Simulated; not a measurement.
# Timings for C4H3ClOS: r²SCAN, CCSD(T) and more

C4H3ClOS (SMILES Oc1cc(Cl)cs1) has 10 atoms, and is taken here as neutral and with spin multiplicity 1. A run at the CCSD(T)/def2-SVP level (121 basis functions) finished in 27 s, on 2 threads of an Arm Neoverse V1.

Neighbour distances include: C–Cl 1.73 Å, C–S 1.74 Å, C–O 1.34 Å, C–C 1.37 to 1.43 Å. Single points, run with an electronic-structure code. Each one ran with 2 threads of an Arm Neoverse V1.
- MP2 (def2-TZVPP, 281 functions; 15 frozen orbitals): 15 s; energy −1086.41798 hartree, correlation energy −1.22812 hartree
- CCSD(T) (def2-SVP, 121 functions; 15 frozen orbitals): 27 s; energy −1085.67237 hartree, correlation energy −1.04741 hartree

No cost ratio is given, since the runs differ in settings.

Another geometry was used too. Neighbour distances include: C–Cl 1.72 Å, C–S 1.73 Å, C–O 1.35 Å, C–C 1.36 to 1.42 Å. Single point, run with an electronic-structure code. Settings: def2-SVP (121 functions); no search from other starts. r²SCAN-D4 took 3.6 s on 2 threads of an Intel Xeon Platinum 8259CL (Cascade Lake). Result: energy −1087.20554 hartree, HOMO–LUMO gap 4.53 eV.

The CCSD(T)/def2-SVP run was launched with `dft run input.yaml --threads 2 --pin off --max-ram 4350MiB --events-out events.jsonl --progress --plain --runs-dir runs`.

Each time is the wall time of a single run on a shared host, where other jobs can slow it. The times of the program are those of a development build of December 2026. Unless noted, its times include a search for a lower state from other starts. The results hold for the settings shown, and need not be converged.
